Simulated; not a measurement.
# WH7SF: results and run times by method

WH7SF has 10 atoms, and is taken here as neutral and with spin multiplicity 1. A geometry optimisation at the PBE0-D4/def2-SVP level (99 basis functions) finished in 35 s, on 2 threads of an Arm Neoverse V1. Every run below took under a minute.

Neighbour distances at the start: W–S 2.40 Å, W–H 1.66 to 1.72 Å, S–H 1.36 Å, F–H 0.93 Å. No bond of normal length joins WH6S and HF, which come within 2.59 Å. Geometry optimisation, run with an electronic-structure code. Settings: def2-SVP (99 functions); core potential. PBE0-D4 took 35 s on 2 threads of an Arm Neoverse V1. Result: energy −568.79788 hartree, dipole 1.56 D.

Neighbour distances at the start: W–S 2.42 Å, W–H 1.66 to 1.72 Å, S–H 1.34 Å, F–H 0.91 Å. No bond of normal length joins WH6S and HF, which come within 2.60 Å. Geometry optimisation, computed with an electronic-structure code. Settings: def2-SVP (99 functions); core potential. HF took 25 s on 1 thread of an Arm Neoverse V1. Result: energy −567.08767 hartree, dipole 1.32 D.

The PBE0-D4 run was launched with `dft run input.yaml --threads 2 --pin off --max-ram 3072MiB --backend cpu --events-out ev --progress --plain --runs-dir out`.

Times are wall-clock times, each measured once on a host shared with other jobs, which makes it rough. The times of the program are those of a development build of December 2026. Unless noted, its times include a search for a lower state from other starts. The results hold for the settings shown, and need not be converged.
